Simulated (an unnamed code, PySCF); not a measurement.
# C5H9O2P at 4 levels of theory: results, times and hardware

C5H9O2P (SMILES CC(=O)P1(=O)CCC1) has 17 atoms, and is taken here as neutral and with spin multiplicity 1. A run at the CCSD(T)/def2-SVP level (161 basis functions) needed 87 s in the unnamed code, on 2 threads of an Intel Xeon at 2.7 GHz.

Neighbour distances include: P–O 1.51 Å, C–P 1.86 to 1.92 Å, C–O 1.22 Å, C–C 1.50 to 1.56 Å. Single points, computed with the unnamed code. Hardware for each run: 2 threads of an Intel Xeon at 2.7 GHz.
- MP2 (def2-TZVPP, 385 functions; 12 frozen orbitals): 26 s; energy −686.65308 hartree, correlation energy −1.46227 hartree
- CCSD(T) (def2-SVP, 161 functions; 12 frozen orbitals): 87 s; energy −685.93521 hartree, correlation energy −1.28418 hartree

No cost ratio is given, since the runs differ in settings.

Another geometry was used too. Neighbour distances include: P–O 1.47 Å, C–P 1.86 to 1.88 Å, C–O 1.20 Å, C–C 1.49 to 1.54 Å. NMR calculation with field gradients, run with PySCF 2.14.0 (with in-house routines). Settings: pcSseg-1 (188 functions); density fitting; PBE0. Result: mean C shielding 115.1 ppm, mean H shielding 29.24 ppm, HOMO–LUMO gap 5.47 eV.

Another geometry was used too. Neighbour distances include: P–O 1.47 Å, C–P 1.86 to 1.89 Å, C–O 1.20 Å, C–C 1.49 to 1.54 Å. Single point, run with the unnamed code. Settings: def2-SVP (161 functions); no search from other starts. r²SCAN-D4 took 3.6 s on 2 threads of an Intel Xeon at 2.7 GHz. Result: energy −687.15829 hartree.

The CCSD(T)/def2-SVP run was launched with `dft run input.yaml --threads 2 --pin off --max-ram 5220MiB --events-out events.jsonl --progress --plain --runs-dir runs`.

Times are wall-clock times, each measured once on a host shared with other jobs, which makes it rough. The times of the unnamed code are those of a development build of December 2026. Unless noted, its times include a search for a lower state from other starts. The results hold for the settings shown, and need not be converged.
